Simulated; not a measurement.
# C2H6HgO2: results and run times by method

C2H6HgO2 has 11 atoms, and is taken here as neutral and with spin multiplicity 3, which need not be its ground state. A run at the PBE0-D4/def2-TZVP level (203 basis functions) took 22 s, on 4 threads of an Intel Xeon Platinum 8259CL (Cascade Lake). Every run below took under a minute.

Neighbour distances: Hg–O 2.00 Å, C–O 1.41 Å, C–H 1.11 to 1.12 Å. Single points, run with an electronic-structure code. Settings: def2-TZVP (203 functions); unrestricted; no search from other starts; core potential. Hardware for each run: 4 threads of an Intel Xeon Platinum 8259CL (Cascade Lake).

| Method | Energy (hartree) | Wall time | Notes |
| --- | --- | --- | --- |
| PBE-D4 | −383.45601 | 4.6 s | started from an earlier run |
| r²SCAN-D4 | −383.61924 | 8.5 s | started from an earlier run |
| PBE0-D4 | −383.39781 | 22 s |  |

No ratio to PBE-D4 is drawn for r²SCAN-D4 or PBE0-D4, because of different settings or a start from an earlier run.

The PBE0-D4 run was launched with `dft run in.yaml --threads 4 --pin off --events-out ev --progress --plain --max-ram 8704MiB`.

Times are wall-clock times, each measured once on a shared host, where other jobs can slow it. The program was a development build of December 2026, and later builds may differ in speed. The results hold for the settings shown, and need not be converged.
